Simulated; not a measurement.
# What PBE and CCSD(T) cost for BSiH3Cl2

BSiH3Cl2 (SMILES B[SiH](Cl)Cl) has 7 atoms, and is taken here as neutral and with spin multiplicity 1. A run at the CCSD(T)/def2-TZVPP level (199 basis functions) needed 43 s, on 2 threads of an Intel Xeon Platinum 8488C (Sapphire Rapids).

Neighbour distances: Si–Cl 2.06 Å, B–Si 2.00 Å, Si–H 1.48 Å, B–H 1.19 Å. Single points, run with an electronic-structure code. Settings: def2-TZVPP (199 functions). Each run used 2 threads of an Intel Xeon Platinum 8488C (Sapphire Rapids).
- PBE-D4: 1.7 s; energy −1236.08297 hartree
- r²SCAN-D4: 3.2 s; energy −1236.54909 hartree
- B3LYP-D4: 2.6 s; energy −1236.72175 hartree
- PBE0-D4: 2.8 s; energy −1236.19609 hartree, HOMO–LUMO gap 5.43 eV
- ωB97M-V: 8.0 s; energy −1236.57006 hartree
- CCSD(T) (16 frozen orbitals): 43 s; energy −1235.15826 hartree, correlation energy −0.67547 hartree

On like hardware and at like settings, r²SCAN-D4 took about 1.9 times as long as PBE-D4, ωB97M-V about 4.7 times and CCSD(T) about 25 times.

The CCSD(T) run was launched with `dft run in.yaml --threads 2 --pin off --events-out ev --progress --plain --max-ram 4352MiB`.

Times are wall-clock times, each measured once on a shared host, where other jobs can slow it. The program was a development build of December 2026, and later builds may differ in speed. Unless noted, its times include a search for a lower state from other starts. The results hold for the settings shown, and need not be converged.
